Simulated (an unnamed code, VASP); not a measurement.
# The cost of calculations on NaLaTe2

The system is a crystal of composition NaLaTe2. A relaxation of cell and atoms at the r²SCAN+rVV10 level (8 atoms, 6×4×4 k mesh) needed 2.1 min in the unnamed code, on 4 threads of an Arm Neoverse V2.

Starting cell: 8 atoms, space group Pmmn, edges of 4.586, 6.377 and 9.202 Å, angles of 90°, 33.64 Å³ per atom. Relaxation of cell and atoms, run with the unnamed code. Settings: plane waves to 500 eV with PAW; a 6×4×4 k mesh; no spin polarisation. r²SCAN+rVV10 took 2.1 min on 4 threads of an Arm Neoverse V2. Result: relaxed volume 34.28 Å³/atom, gap 1.85 eV.

The cell is the same as at the start above. Single point with forces and stress, run with VASP 6.6.1. Settings: plane waves to 520 eV with PAW (La, Na_pv, Te); a 4×4×2 k mesh; no spin polarisation; PBEsol with 1 MPI rank on an Intel Xeon Platinum 8375C (Ice Lake). Result: gap 1.46 eV, pressure 0.0 GPa, largest force 0.008 eV/Å.

A busy host probably lengthened the run of PBEsol.

The r²SCAN+rVV10 run was launched with `dft run input.yaml --threads 4 --pin off --max-ram 4608MiB --backend cpu --events-out ev --progress --plain --runs-dir out`.

Each time is the wall time of a single run on a host shared with other jobs, which makes it rough. The unnamed code was a development build of December 2026, and later builds may differ in speed. Gaps are read on the k mesh, which can miss the band edges. The results hold for the settings shown, and need not be converged.
